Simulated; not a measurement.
C3H2S2: results and run times by method

C3H2S2 (SMILES C#C.S=C=S) has 7 atoms, and is taken here as neutral and with spin multiplicity 1. A run at the CCSD(T)/def2-TZVPPD level (247 basis functions) finished in 1.9 min, on 4 threads of an Arm Neoverse V1. Every run below took under five minutes.

Neighbour distances: C–S 1.55 Å, C–C 1.20 Å, C–H 1.06 Å. No bond of normal length joins C2H2 and CS2, which come within 3.66 Å. Single points, run with an electronic-structure code. Each run used 4 threads of an Arm Neoverse V1.

Method     Basis                        Energy (hartree)  Correlation energy (hartree)  HOMO–LUMO gap (eV)  Wall time  Notes
BLYP-D4    def2-TZVPPD (247 functions)  −911.87977        –                             –                   2.5 s
PBE-D4     def2-TZVPPD (247 functions)  −911.41344        –                             –                   2.1 s
B97M-V     def2-TZVPPD (247 functions)  −911.69659        –                             –                   9.0 s
r²SCAN-D4  def2-TZVPPD (247 functions)  −911.77138        –                             –                   4.7 s
HF         STO-3G (35 functions)        −899.57739        –                             –                   0.10 s
B3LYP-D4   def2-TZVPPD (247 functions)  −911.94154        –                             –                   3.5 s
PBE0-D4    def2-TZVPPD (247 functions)  −911.46937        –                             5.80                3.6 s
ωB97M-V    def2-TZVPPD (247 functions)  −911.80478        –                             –                   9.5 s
B2PLYP     def2-TZVPPD (247 functions)  −911.54832        –                             –                   7.0 s      13 frozen orbitals
MP2        def2-QZVPPD (413 functions)  −910.70133        −0.86536                      –                   17 s       13 frozen orbitals
CCSD(T)    def2-TZVPPD (247 functions)  −910.69526        −0.88512                      –                   1.9 min    13 frozen orbitals

At the same numerical settings on the same kind of machine, ωB97M-V/def2-TZVPPD took about 4.6 times as long as PBE-D4/def2-TZVPPD, B2PLYP/def2-TZVPPD about 3.4 times and CCSD(T)/def2-TZVPPD about 56 times. No ratio to PBE-D4/def2-TZVPPD is drawn for MP2/def2-QZVPPD, since the runs differ in settings.

The CCSD(T)/def2-TZVPPD run was launched with:
    dft run in.yaml --threads 4 --pin off --events-out ev --progress --plain --max-ram 9574MiB

Times are wall-clock times, each measured once on a shared host, where other jobs can slow it. The times of the program are those of a development build of December 2026. Unless noted, its times include a search for a lower state from other starts. Results belong to these settings; their convergence is not shown here.
